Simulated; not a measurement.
# Timings for C2H6GeS2: wPBEh and ωB97M-V

C2H6GeS2 has 11 atoms, and is taken here with a charge of −1 and with spin multiplicity 2. A run at the ωB97M-V/x2c-TZVPPall level (278 basis functions) finished in 43 s, on one NVIDIA H100 GPU and 2 threads of an AMD EPYC 7R13 (Zen 3). Every run below took under a minute.

Neighbour distances: Ge–S 2.22 Å, C–S 1.81 Å, C–H 1.09 Å. Single points with forces, computed with an electronic-structure code. Settings: unrestricted. Hardware for each run: one NVIDIA H100 GPU and 2 threads of an AMD EPYC 7R13 (Zen 3).
- wPBEh (aug-cc-pVTZ, 389 functions): 24 s; energy −2952.78346 hartree
- ωB97M-V (x2c-TZVPPall, 278 functions): 43 s; energy −2977.06263 hartree

No ratio is drawn from the two times, since the runs differ in settings.

The ωB97M-V/x2c-TZVPPall run was launched with `dft run in.yaml --threads 2 --pin off --events-out ev --progress --plain --max-ram 32768MiB --backend cuda --devices 0, --max-vram 18GiB`.

Each time is the wall time of a single run on a host shared with other jobs, which makes it rough. Other jobs may have used the GPU too. The program was a development build of December 2026, and later builds may differ in speed. Unless noted, its times include a search for a lower state from other starts. The results hold for the settings shown, and need not be converged.
